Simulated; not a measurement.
What PBEsol and HSE06 cost for CeZr3O8

The system is a crystal of composition CeZr3O8. A run at the HSE06 level (12 atoms, 4×4×4 k mesh) needed 6.3 min, on 4 threads of an Intel Xeon at 2.7 GHz.

Cell: 12 atoms, space group Amm2, edges of 3.651, 6.384 and 6.384 Å, angles of 110.5°, 90° and 90°, 11.61 Å³ per atom. Single points with forces, stress and bands on a path, run with an electronic-structure code. Settings: plane waves to 420 eV with PAW; no spin polarisation.

Method    k mesh  Gap (eV)  Pressure (GPa)  Largest force (eV/Å)  Wall time  Hardware                                        Notes
PBEsol+U  6×4×4   2.67      0.0             0.001                 10 s       4 threads, Intel Xeon 6975P-C (Granite Rapids)  U = 6 eV on Ce; also fields on a grid
HSE06     4×4×4   3.85      −0.1            0.254                 6.3 min    4 threads, Intel Xeon at 2.7 GHz

No ratio is drawn from the two times, since the runs differ in hardware and settings.

The HSE06 run was launched with:
    dft run input.yaml --threads 4 --pin off --max-ram 10240MiB --backend cpu --events-out ev --progress --plain --runs-dir out

Each time is the wall time of a single run on a host shared with other jobs, which makes it rough. The program was a development build of December 2026, and later builds may differ in speed. Gaps are read on the k mesh, which can miss the band edges. Some runs may not have reached the lowest state. The results hold for the settings shown, and need not be converged.
